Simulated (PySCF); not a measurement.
# The cost of calculations on C5H7N2O

C5H7N2O (SMILES CC1C=CN([O-])C=N1) has 15 atoms, and is taken here with a charge of −1 and with spin multiplicity 1. A run at the M06/ma-def2-TZVP level (322 basis functions) needed 63 s in PySCF, on 1 thread of an Arm Neoverse V1. Every run below took under five minutes.

Neighbour distances: N–O 1.33 Å, C–N 1.30 to 1.46 Å, C–C 1.36 to 1.54 Å, C–H 1.09 to 1.11 Å. Single points, run with PySCF 2.14.0 (with in-house routines). Settings: ma-def2-TZVP (322 functions); density fitting. Each one ran with 1 thread of an Arm Neoverse V1.

| Method | Energy (hartree) | HOMO–LUMO gap (eV) | Wall time |
| --- | --- | --- | --- |
| M06 | −379.30454 | 1.83 | 63 s |
| ωB97X-D3(BJ) | −379.70244 | 5.66 | 32 s |

No ratio is drawn from the two times, since the runs differ in settings. The highest filled level lies above zero in at least one run, where the extra charge is then held only by the finite basis.

Each time is the wall time of a single run on a shared host, where other jobs can slow it. The results hold for the settings shown, and need not be converged.
